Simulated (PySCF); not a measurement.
# C5H14F4O5Si5: results and run times by method

C5H14F4O5Si5 (SMILES C=C[SiH]1O[SiH](F)O[Si](C)(C)O[Si](C)(F)O[Si](F)(F)O1) has 33 atoms, and is taken here as neutral and with spin multiplicity 1. A run at the PBE0/6-31G* level (314 basis functions) took 64 s in PySCF, on 1 thread of an AMD EPYC 9R45 (Zen 5). Every run below took under five minutes.

Neighbour distances include: Si–F 1.59 to 1.61 Å, Si–O 1.58 to 1.64 Å, Si–C 1.88 to 1.90 Å, C–C 1.33 Å. NMR calculation with field gradients, run with PySCF 2.14.0 (with in-house routines). Settings: 6-31G* (314 functions); density fitting. B97-2 took 2.4 min on 1 thread of an AMD EPYC 9R45 (Zen 5). Result: mean C shielding 143.9 ppm, mean H shielding 30.34 ppm, HOMO–LUMO gap 7.28 eV.

The geometry is the same as above. Single point, computed with PySCF 2.14.0 (with in-house routines). Settings: 6-31G* (314 functions); density fitting. PBE0 took 64 s on 1 thread of an AMD EPYC 9R45 (Zen 5). Result: energy −2420.96913 hartree, HOMO–LUMO gap 7.58 eV, dipole 3.57 D.

Each time is the wall time of a single run on a host shared with other jobs, which makes it rough. Results belong to these settings; their convergence is not shown here.
